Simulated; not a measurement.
Al32N31Br: results and run times by method

The system is a supercell of composition Al32N31Br with a charge of −1 per cell. A run at the HSE06 level (64 atoms, 1×1×1 shifted k mesh) finished in 4.4 min, on 7 threads of an Arm Neoverse V2. Every run below took under five minutes.

Cell: 64 atoms, edges of 8.755 Å, angles of 90°, 10.49 Å³ per atom. Single point with forces, populations and analysis of states, computed with an electronic-structure code. Settings: plane waves to 420 eV with PAW; a 1×1×1 shifted k mesh; spin-polarised; symmetry off. HSE06 took 4.4 min on 7 threads of an Arm Neoverse V2. Result: gap 0.42 eV, largest force 0.110 eV/Å, net moment 1.00 μB.

At one k point in this cell, the results of HSE06 may be off.

Starting cell: 64 atoms, edges of 8.755 Å, angles of 90°, 10.49 Å³ per atom. Its atoms' positions may differ from those above. Relaxation of the atoms, run with an electronic-structure code. Further output: populations. Settings: plane waves to 420 eV with PAW; a 1×1×1 shifted k mesh; spin-polarised; symmetry off. PBEsol took 81 s on 7 threads of an Arm Neoverse V2. Result: gap 0.10 eV, net moment 1.00 μB.

The HSE06 run was launched with:
    dft run in.yaml --threads 7 --pin off --max-ram 13300MiB --runs-dir r --events-out ev --progress --plain

Times are wall-clock times, each measured once on a shared host, where other jobs can slow it. The times of the program are those of a development build of December 2026. With spin, its times can include a search for a lower state. Gaps lie between the cell's highest filled and lowest empty level on the k mesh. The 1×1×1 mesh is coarse, and a denser one would cost more. Results belong to these settings; their convergence is not shown here.
